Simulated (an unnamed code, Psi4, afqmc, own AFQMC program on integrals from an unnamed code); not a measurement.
What PBE and full CI cost for BH

BH has 2 atoms, and is taken here as neutral and with spin multiplicity 1. A run at the full CI/cc-pVQZ level (85 basis functions) finished in 33 s in the unnamed code, on 1 thread of an Arm Neoverse V1.

Neighbour distances: B–H 1.24 Å. Single points, run with the unnamed code.

Method    Basis                      Energy (hartree)  Correlation energy (hartree)  Wall time  Hardware                                           Notes
BLYP      cc-pVQZ (85 functions)     −25.28281         –                             2.2 s      1 thread, Arm Neoverse V1                          unrestricted
PBE       cc-pVQZ (85 functions)     −25.24084         –                             1.6 s      1 thread, Arm Neoverse V1                          unrestricted
B97M-V    cc-pVQZ (85 functions)     −25.30420         –                             4.7 s      1 thread, Arm Neoverse V1                          unrestricted
r²SCAN    cc-pVQZ (85 functions)     −25.26820         –                             1.6 s      1 thread, AMD EPYC 7R13 (Zen 3)                    unrestricted
HF        cc-pVQZ (85 functions)     −25.13764         –                             0.72 s     1 thread, Arm Neoverse V1                          unrestricted
B3LYP     cc-pVQZ (85 functions)     −25.30092         –                             2.5 s      1 thread, Arm Neoverse V1                          unrestricted
PBE0      cc-pVQZ (85 functions)     −25.24963         –                             1.2 s      1 thread, AMD EPYC 7R13 (Zen 3)                    unrestricted
ωB97M-V   cc-pVQZ (85 functions)     −25.28112         –                             2.3 s      1 thread, AMD EPYC 7R13 (Zen 3)                    unrestricted
B2PLYP    cc-pVQZ (85 functions)     −25.26716         –                             2.0 s      1 thread, Arm Neoverse V1                          1 frozen orbital; unrestricted
MP2       cc-pVTZ (44 functions)     −25.19720         −0.06091                      0.27 s     1 thread, Arm Neoverse V1                          1 frozen orbital; unrestricted; also forces
RPA@PBE   cc-pVQZ (85 functions)     −25.30862         −0.17960                      2.0 s      1 thread, Arm Neoverse V1                          1 frozen orbital; unrestricted
CCSD(T)   cc-pVQZ (85 functions)     −25.23504         −0.10385                      6.5 s      1 thread, Arm Neoverse V1                          1 frozen orbital; also forces
CCSD(T)   def2-QZVPP (87 functions)  −25.23496         −0.10362                      3.1 s      1 × NVIDIA H100 + 1 thread, AMD EPYC 7R13 (Zen 3)  1 frozen orbital
CCSDT     pcseg-2 (44 functions)     −25.22643         −0.09844                      1.0 s      1 thread, Arm Neoverse V1                          1 frozen orbital
CCSDT(Q)  cc-pVQZ (85 functions)     −25.23553         −0.10434                      11 s       1 thread, Arm Neoverse V1                          1 frozen orbital
full CI   cc-pVQZ (85 functions)     −25.23555         –                             33 s       1 thread, Arm Neoverse V1                          1 frozen orbital

At the same numerical settings on the same kind of machine, full CI/cc-pVQZ took about 3.0 times as long as CCSDT(Q)/cc-pVQZ. ⟨S²⟩ of the unrestricted determinant reaches 0.48, against 0.00 for a pure spin state. CCSDT(Q)/cc-pVQZ lies 0.49 millihartree below CCSD(T)/cc-pVQZ.

Neighbour distances at the start: B–H 1.24 Å. Geometry optimisations, run with the unnamed code.

Method     Basis                      Energy (hartree)  Correlation energy (hartree)  Dipole (D)  Wall time  Hardware                          Notes
PBE-D4     def2-TZVPP (45 functions)  −25.23930         –                             1.51        1.7 s      1 thread, Arm Neoverse N1
r²SCAN-D4  def2-TZVPP (45 functions)  −25.26324         –                             1.58        3.1 s      1 thread, Arm Neoverse N1
B3LYP-D4   def2-TZVPP (45 functions)  −25.30000         –                             1.60        1.9 s      1 thread, Arm Neoverse N1
B2PLYP     def2-TZVPP (45 functions)  −25.26609         –                             –           4.1 s      1 thread, Arm Neoverse N1         1 frozen orbital
MP2        def2-TZVPP (45 functions)  −25.20345         −0.07299                      –           1.2 s      1 thread, Arm Neoverse N1         1 frozen orbital
CCSD(T)    cc-pV(T+d)Z                −25.23061         −0.10071                      –           2.2 s      2 threads, AMD EPYC 7R43 (Zen 3)  1 frozen orbital

No ratio to PBE-D4/def2-TZVPP is drawn for the higher levels, because of different hardware or settings or possibly different numbers of steps.

Neighbour distances: B–H 1.24 Å. Single point, computed with afqmc (an in-house AFQMC program). Settings: cc-pVQZ (85 functions); 4 correlated electrons; integrals made beforehand. AFQMC/HF (phaseless, with the HF trial state; statistical error 0.59 millihartree) result: energy −25.23663 hartree.

Another geometry was used too. Neighbour distances: B–H 1.23 Å. Single points, computed with Psi4 1.11. Settings: def2-TZVPPD (54 functions).

Method   Energy (hartree)  Correlation energy (hartree)  HOMO–LUMO gap (eV)  Dipole (D)  Hardware                         Notes
PBE      −25.23910         –                             2.03                1.54        1 thread, AMD EPYC 7R43 (Zen 3)  also forces
r²SCAN   −25.26324         –                             2.59                1.60        1 thread, AMD EPYC 7R43 (Zen 3)
HF       −25.13044         –                             10.64               1.75        1 thread, AMD EPYC 7R43 (Zen 3)  also forces
B3LYP    −25.29975         –                             3.91                1.57        1 thread, AMD EPYC 7R43 (Zen 3)  also forces
B2PLYP   −25.26621         –                             –                   –           1 thread, AMD EPYC 7R43 (Zen 3)  1 frozen orbital; density fitting for correlation
MP2      −25.20365         −0.07321                      –                   –           1 thread, AMD EPYC 7R43 (Zen 3)  1 frozen orbital
MP3      −25.22027         −0.08983                      –                   –           1 thread, AMD EPYC 7B13 (Zen 3)  1 frozen orbital
CCSD(T)  −25.23093         −0.10049                      –                   –           1 thread, AMD EPYC 7R43 (Zen 3)  1 frozen orbital

No ratio to PBE is drawn for the higher levels, since the runs differ in hardware or settings. MP2 gives 73 % of the correlation energy of CCSD(T). A busy host probably lengthened the run of CCSD(T).

The full CI/cc-pVQZ run was launched with:
    dft run in.yaml --threads 1 --pin off --events-out ev --progress --plain --max-ram 2393MiB

Each time is the wall time of a single run on a shared host, where other jobs can slow it. Other jobs may have used the GPU too. The unnamed code was a development build of December 2026, and later builds may differ in speed. Unless noted, its times include a search for a lower state from other starts. Results belong to these settings; their convergence is not shown here.
